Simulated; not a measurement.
# What PBE and CCSD(T) cost for Al2H3

Al2H3 has 5 atoms, and is taken here with a charge of +1 and with spin multiplicity 5, which need not be its ground state. A run at the CCSD(T)/def2-TZVPP level (126 basis functions) took 5.5 s, on 2 threads of an Intel Xeon Platinum 8488C (Sapphire Rapids), building on an earlier run. Every run below took under ten seconds.

Neighbour distances: Al–Al 2.54 Å, Al–H 1.67 to 1.72 Å. Single points, computed with an electronic-structure code. Settings: unrestricted; no search from other starts; started from an earlier run. Hardware for each run: 2 threads of an Intel Xeon Platinum 8488C (Sapphire Rapids).

| Method | Basis | Energy (hartree) | Correlation energy (hartree) | Wall time | Notes |
| --- | --- | --- | --- | --- | --- |
| LDA | def2-TZVP (92 functions) | −484.03698 | – | 0.40 s |  |
| PBE-D4 | def2-TZVP (92 functions) | −485.90477 | – | 0.85 s |  |
| B97M-V | def2-TZVP (92 functions) | −486.05637 | – | 3.0 s |  |
| r²SCAN-D4 | def2-TZVP (92 functions) | −486.13131 | – | 1.6 s |  |
| HF | def2-TZVP (92 functions) | −485.14820 | – | 0.35 s |  |
| HSE06-D4 | def2-TZVP (92 functions) | −485.93588 | – | 1.0 s |  |
| LC-ωPBE | def2-TZVP (92 functions) | −485.99704 | – | 1.1 s |  |
| ωB97M-V | def2-TZVP (92 functions) | −486.10982 | – | 2.7 s |  |
| PBE-QIDH | def2-TZVP (92 functions) | −485.75444 | – | 1.5 s | 10 frozen orbitals |
| MP2 | def2-TZVP (92 functions) | −485.24377 | −0.09557 | 0.45 s | 10 frozen orbitals |
| RPA@PBE | def2-TZVP (92 functions) | −485.38695 | −0.27112 | 1.1 s | 10 frozen orbitals |
| CCSD(T) | def2-TZVPP (126 functions) | −485.28705 | −0.13785 | 5.5 s | 10 frozen orbitals |

No ratio to PBE-D4/def2-TZVP is drawn for the higher levels, because of different settings or a start from an earlier run.

The CCSD(T)/def2-TZVPP run was launched with `dft run in.yaml --threads 2 --pin off --events-out ev --progress --plain --max-ram 4352MiB`.

Times are wall-clock times, each measured once on a shared host, where other jobs can slow it. The times of the program are those of a development build of December 2026. The results hold for the settings shown, and need not be converged.
